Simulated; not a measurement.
# The cost of calculations on C3H4BF3O

C3H4BF3O (SMILES COC(F)=CB(F)F) has 12 atoms, and is taken here as neutral and with spin multiplicity 1. A run at the CCSD(T)/def2-SVP level (132 basis functions) needed 14 s, on 4 threads of an Intel Xeon Platinum 8488C (Sapphire Rapids). Every run below took under a minute.

Neighbour distances include: C–F 1.34 Å, C–O 1.32 to 1.43 Å, B–F 1.33 Å, C–C 1.35 Å. Single points, computed with an electronic-structure code. Each run used 4 threads of an Intel Xeon Platinum 8488C (Sapphire Rapids).

| Method | Basis | Energy (hartree) | Correlation energy (hartree) | Wall time | Notes |
| --- | --- | --- | --- | --- | --- |
| MP2 | def2-TZVPP (304 functions) | −515.67825 | −1.54749 | 4.8 s | 8 frozen orbitals |
| CCSD(T) | def2-SVP (132 functions) | −514.78121 | −1.27486 | 14 s | 8 frozen orbitals |

No ratio is drawn from the two times, since the runs differ in settings.

Another geometry was used too. Neighbour distances include: C–F 1.35 Å, C–O 1.31 to 1.42 Å, B–F 1.32 Å, C–C 1.34 Å. Single point, run with an electronic-structure code. Settings: def2-SVP (132 functions); no search from other starts. r²SCAN-D4 took 0.89 s on 4 threads of an Intel Xeon Platinum 8488C (Sapphire Rapids). Result: energy −515.79783 hartree.

The CCSD(T)/def2-SVP run was launched with `dft run input.yaml --threads 4 --pin off --max-ram 7830MiB --events-out events.jsonl --progress --plain --runs-dir runs`.

Times are wall-clock times, each measured once on a host shared with other jobs, which makes it rough. The times of the program are those of a development build of December 2026. Unless noted, its times include a search for a lower state from other starts. The results hold for the settings shown, and need not be converged.
